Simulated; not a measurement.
# CaCP2: results and run times by method

The system is a crystal of composition CaCP2. A run at the HSE06 level (4 atoms, 6×6×4 k mesh) finished in 42 s, on 2 threads of an Arm Neoverse V1. Every run below took under a minute.

Cell: 4 atoms, space group P-4m2, edges of 2.942, 2.942 and 7.198 Å, angles of 90°, 15.58 Å³ per atom. Single points with forces and stress, computed with an electronic-structure code. Settings: no spin polarisation. Hardware for each run: 2 threads of an Arm Neoverse V1.
- PBE (plane waves to 420 eV with PAW; 8×8×4 mesh; also bands on a path): 5.0 s; no gap, pressure 1.2 GPa, largest force 0.102 eV/Å
- r²SCAN (plane waves to 500 eV with PAW; 8×8×4 mesh; also bands on a path and fields on a grid): 9.2 s; no gap, pressure 0.0 GPa, largest force 0.001 eV/Å
- HSE06 (plane waves to 420 eV with PAW; 6×6×4 mesh): 42 s; no gap, pressure −0.2 GPa, largest force 0.470 eV/Å

No ratio to PBE is drawn for r²SCAN or HSE06, since the runs differ in settings.

Starting cell: 4 atoms, space group P-4m2, edges of 3.035, 3.035 and 7.052 Å, angles of 90°, 16.24 Å³ per atom. Relaxation of cell and atoms, computed with an electronic-structure code. Further output: fields on a grid. Settings: plane waves to 500 eV with PAW; an 8×8×4 k mesh; no spin polarisation. r²SCAN took 36 s on 2 threads of an Arm Neoverse V1. Result: relaxed volume 15.58 Å³/atom, no gap.

The HSE06 run was launched with `dft run input.yaml --threads 2 --pin off --max-ram 2211MiB --backend cpu --events-out ev --progress --plain --runs-dir out`.

Times are wall-clock times, each measured once on a shared host, where other jobs can slow it. The times of the program are those of a development build of December 2026. The results hold for the settings shown, and need not be converged.
